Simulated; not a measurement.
Timings for Ga7Ge57: LDA and r²SCAN

The system is a supercell of composition Ga7Ge57. A relaxation of the atoms and part of the cell at the r²SCAN level (64 atoms, 2×2×2 shifted k mesh) finished in 9.3 min, on 8 threads of an Intel Xeon 6975P-C (Granite Rapids).

Starting cell: 64 atoms, edges of 11.349 Å, angles of 90°, 22.84 Å³ per atom. Relaxation of the atoms and part of the cell, computed with an electronic-structure code. Settings: plane waves to 500 eV with PAW; a 2×2×2 shifted k mesh; no spin polarisation. r²SCAN took 9.3 min on 8 threads of an Intel Xeon 6975P-C (Granite Rapids). Result: relaxed volume 22.87 Å³/atom, no gap.

Another structure of this composition, at the start: 64 atoms, edges of 11.243 Å, angles of 90°, 22.21 Å³ per atom. Relaxation of the atoms and part of the cell, computed with an electronic-structure code. Settings: plane waves to 420 eV with PAW; a 2×2×2 shifted k mesh; no spin polarisation. LDA took 4.8 min on 8 threads of an Intel Xeon 6975P-C (Granite Rapids). Result: relaxed volume 22.18 Å³/atom, no gap.

The r²SCAN run was launched with:
    dft run input.yaml --threads 8 --pin off --max-ram 16384MiB --backend cpu --events-out ev --progress --plain --runs-dir out

Each time is the wall time of a single run on a host shared with other jobs, which makes it rough. The program was a development build of December 2026, and later builds may differ in speed. The results hold for the settings shown, and need not be converged.
